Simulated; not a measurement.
# C2H3BSn: results and run times by method

C2H3BSn has 7 atoms, and is taken here as neutral and with spin multiplicity 1. A run at the r²SCAN-D4/def2-SVP level (83 basis functions) finished in 1.2 s, on 2 threads of an Arm Neoverse V2. Every run below took under ten seconds.

Neighbour distances include: B–Sn 2.28 Å, C–C 1.34 Å, B–C 1.50 Å, Sn–H 1.79 Å. Single points, run with an electronic-structure code. Each one ran with 2 threads of an Arm Neoverse V2.
- r²SCAN-D4 (def2-SVP, 83 functions; no search from other starts; core potential): 1.2 s; energy −317.00545 hartree
- HF (STO-3G, 45 functions): 0.30 s; energy −6064.09689 hartree

No ratio is drawn from the two times, since the runs differ in settings.

The r²SCAN-D4/def2-SVP run was launched with `dft run input.yaml --threads 2 --pin off --max-ram 4350MiB --events-out events.jsonl --progress --plain --runs-dir runs`.

Each time is the wall time of a single run on a host shared with other jobs, which makes it rough. The program was a development build of December 2026, and later builds may differ in speed. Unless noted, its times include a search for a lower state from other starts. The results hold for the settings shown, and need not be converged.
